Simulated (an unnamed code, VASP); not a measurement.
# What r²SCAN cost for Na2ZrS3

The system is a crystal of composition Na2ZrS3. A relaxation of cell and atoms at the r²SCAN+rVV10 level (6 atoms, 6×6×4 k mesh) took 9.0 min in the unnamed code, on 2 threads of an Intel Xeon at 2.7 GHz.

Starting cell: 6 atoms, space group Cm, edges of 7.016, 7.016 and 6.745 Å, angles of 118.5°, 118.5° and 32.6°, 25.84 Å³ per atom. Relaxation of cell and atoms, computed with the unnamed code. Settings: plane waves to 500 eV with PAW; a 6×6×4 k mesh; no spin polarisation. r²SCAN+rVV10 took 9.0 min on 2 threads of an Intel Xeon at 2.7 GHz. Result: relaxed volume 25.32 Å³/atom, gap 2.47 eV.

The cell is the same as at the start above. Single point with forces and stress, run with VASP 6.6.1. Settings: plane waves to 500 eV with PAW (Na_pv, S, Zr_sv); a 6×6×4 k mesh; no spin polarisation; PBEsol. Result: gap 2.15 eV, pressure 0.0 GPa, largest force 0.015 eV/Å.

The r²SCAN+rVV10 run was launched with `dft run input.yaml --threads 2 --pin off --max-ram 2211MiB --backend cpu --events-out ev --progress --plain --runs-dir out`.

Each time is the wall time of a single run on a host shared with other jobs, which makes it rough. The times of the unnamed code are those of a development build of December 2026. Gaps are read on the k mesh, which can miss the band edges. Results belong to these settings; their convergence is not shown here.
